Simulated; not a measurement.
# The cost of calculations on Gd2N

The system is a slab of composition Gd2N. A run at the r²SCAN level (3 atoms, 15×15×1 k mesh) needed 97 s, on 4 threads of an Intel Xeon at 2.5 GHz (Skylake/Cascade Lake). Every run below took under five minutes.

Cell: 3 atoms, edges of 3.512, 3.512 and 30.000 Å, angles of 90°, 90° and 120°. Single points with forces, stress, bands on a path, populations and fields on a grid, run with an electronic-structure code. Settings: a 15×15×1 k mesh; spin-polarised.
- PBE-D3(BJ)+U (plane waves to 420 eV with PAW; U = 6 eV on Gd; also DOS and Bader charges): 59 s on 4 threads of an Arm Neoverse V2; no gap, largest force 0.004 eV/Å, net moment 16.35 μB
- r²SCAN (plane waves to 500 eV with PAW): 97 s on 4 threads of an Intel Xeon at 2.5 GHz (Skylake/Cascade Lake); no gap, largest force 0.017 eV/Å, net moment 16.87 μB

No cost ratio is given, since the runs differ in hardware and settings.

The r²SCAN run was launched with `dft run input.yaml --threads 4 --pin off --max-ram 10240MiB --backend cpu --events-out ev --progress --plain --runs-dir out`.

Times are wall-clock times, each measured once on a host shared with other jobs, which makes it rough. The program was a development build of December 2026, and later builds may differ in speed. With spin, its times can include a search for a lower state. Some runs may not have reached the lowest state. The results hold for the settings shown, and need not be converged.
